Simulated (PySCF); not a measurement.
# Timings for C4H6N: M06-L, B3LYP and more

C4H6N (SMILES C1=C[NH2+]C=C1) has 11 atoms, and is taken here with a charge of +1 and with spin multiplicity 1. A run at the B3LYP-D3(BJ)/def2-TZVP level (191 basis functions) needed 6.3 s in PySCF, on 1 thread of an Arm Neoverse V2. Every run below took under a minute.

Neighbour distances: C–N 1.47 Å, C–C 1.34 to 1.46 Å, N–H 1.03 Å, C–H 1.09 Å. Single points, run with PySCF 2.14.0 (with in-house routines). Settings: def2-TZVP (191 functions); density fitting. Each run used 1 thread of an Arm Neoverse V2.

| Method | Energy (hartree) | HOMO–LUMO gap (eV) | Wall time |
| --- | --- | --- | --- |
| M06-L | −210.52545 | 4.33 | 22 s |
| HF | −209.21210 | 12.15 | 1.8 s |
| B3LYP-D3(BJ) | −210.57948 | 5.63 | 6.3 s |
| PBE0-D3(BJ) | −210.31715 | 6.08 | 6.1 s |
| ωB97X-D3(BJ) | −210.65636 | 10.64 | 6.7 s |

No ratio to M06-L is drawn for B3LYP-D3(BJ), PBE0-D3(BJ) or ωB97X-D3(BJ), since the runs differ in settings.

Times are wall-clock times, each measured once on a host shared with other jobs, which makes it rough. The results hold for the settings shown, and need not be converged.
